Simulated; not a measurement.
# Timings for GaSbHO: r²SCAN, CCSD(T) and more

GaSbHO has 4 atoms, and is taken here with a charge of −1 and with spin multiplicity 1. A run at the CCSD(T)/def2-SVPD level (101 basis functions) finished in 48 s, on 1 thread of an AMD EPYC (Zen 3). Every run below took under a minute.

Neighbour distances: Ga–Sb 2.36 Å, Ga–O 1.85 Å, O–H 0.96 Å. Single points, run with an electronic-structure code. Settings: core potential. Hardware for each run: 1 thread of an AMD EPYC (Zen 3).
- PBE0 (def2-TZVPD, 159 functions; also forces): 15 s; energy −2240.73508 hartree, HOMO–LUMO gap 2.90 eV
- MP2 (def2-TZVPPD, 167 functions; 14 frozen orbitals): 17 s; energy −2238.88157 hartree, correlation energy −0.82486 hartree
- CCSD(T) (def2-SVPD, 101 functions; 14 frozen orbitals): 48 s; energy −2238.27487 hartree, correlation energy −0.56495 hartree

No ratio to PBE0/def2-TZVPD is drawn for MP2/def2-TZVPPD or CCSD(T)/def2-SVPD, since the runs differ in settings.

Another geometry was used too. Neighbour distances: Ga–Sb 2.41 Å, Ga–O 1.76 Å, O–H 0.95 Å. Single point, run with an electronic-structure code. Settings: def2-SVPD (101 functions); no search from other starts; core potential. r²SCAN-D4 took 6.0 s on 1 thread of an AMD EPYC (Zen 3). Result: energy −2240.74918 hartree, HOMO–LUMO gap 1.26 eV.

The highest filled level lies above zero in at least one run, where the extra charge is then held only by the finite basis.

The CCSD(T)/def2-SVPD run was launched with `dft run input.yaml --threads 1 --pin off --max-ram 2610MiB --events-out events.jsonl --progress --plain --runs-dir runs`.

Times are wall-clock times, each measured once on a shared host, where other jobs can slow it. The times of the program are those of a development build of December 2026. Unless noted, its times include a search for a lower state from other starts. The results hold for the settings shown, and need not be converged.
